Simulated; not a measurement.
# What PBE and B3LYP cost for BHF3

BHF3 has 5 atoms, and is taken here as neutral and with spin multiplicity 2. A geometry optimisation at the B3LYP/def2-SVP level (61 basis functions) took 54 s, on 1 thread of an Arm Neoverse V1. Every run below took under five minutes.

Neighbour distances at the start: B–F 1.31 Å, F–H 0.93 Å. No bond of normal length joins BF2 and HF, which come within 2.52 Å. Geometry optimisation, computed with an electronic-structure code. Settings: def2-SVP (61 functions); unrestricted. B3LYP took 54 s on 1 thread of an Arm Neoverse V1. Result: energy −324.76013 hartree, dipole 1.66 D.

Neighbour distances at the start: B–F 1.32 Å, F–H 0.93 Å. No bond of normal length joins BF2 and HF, which come within 2.52 Å. Geometry optimisation, run with an electronic-structure code. Settings: def2-SVP (61 functions); unrestricted. PBE took 70 s on 1 thread of an Intel Xeon at 2.5 GHz (Skylake/Cascade Lake). Result: energy −324.43352 hartree, dipole 1.77 D.

The B3LYP run was launched with `dft run input.yaml --threads 1 --pin off --max-ram 2048MiB --backend cpu --events-out ev --progress --plain --runs-dir out`.

Times are wall-clock times, each measured once on a host shared with other jobs, which makes it rough. The program was a development build of December 2026, and later builds may differ in speed. Unless noted, its times include a search for a lower state from other starts. Results belong to these settings; their convergence is not shown here.
